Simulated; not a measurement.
# The cost of calculations on Rb2Mg

The system is a crystal of composition Rb2Mg. A relaxation of cell and atoms at the r²SCAN level (6 atoms, 6×6×8 k mesh) took 6.3 min, on 1 thread of a virtual AMD Turin (Zen 5). Every run below took under ten minutes.

Starting cell: 6 atoms, space group Cmcm, edges of 9.797, 9.797 and 5.618 Å, angles of 90°, 90° and 48.9°, 67.70 Å³ per atom. Relaxations of cell and atoms, computed with an electronic-structure code. Settings: a 6×6×8 k mesh; no spin polarisation.
- PBE (plane waves to 420 eV with PAW): 4.0 min on 1 thread of an Arm Neoverse V1; relaxed volume 68.12 Å³/atom, no gap
- r²SCAN (plane waves to 500 eV with PAW): 6.3 min on 1 thread of a virtual AMD Turin (Zen 5); relaxed volume 69.21 Å³/atom, no gap

No ratio is drawn from the two times, since the runs differ in hardware and settings.

The r²SCAN run was launched with `dft run input.yaml --threads 1 --pin off --max-ram 3072MiB --backend cpu --events-out ev --progress --plain --runs-dir out`.

Times are wall-clock times, each measured once on a host shared with other jobs, which makes it rough. The times of the program are those of a development build of December 2026. Results belong to these settings; their convergence is not shown here.
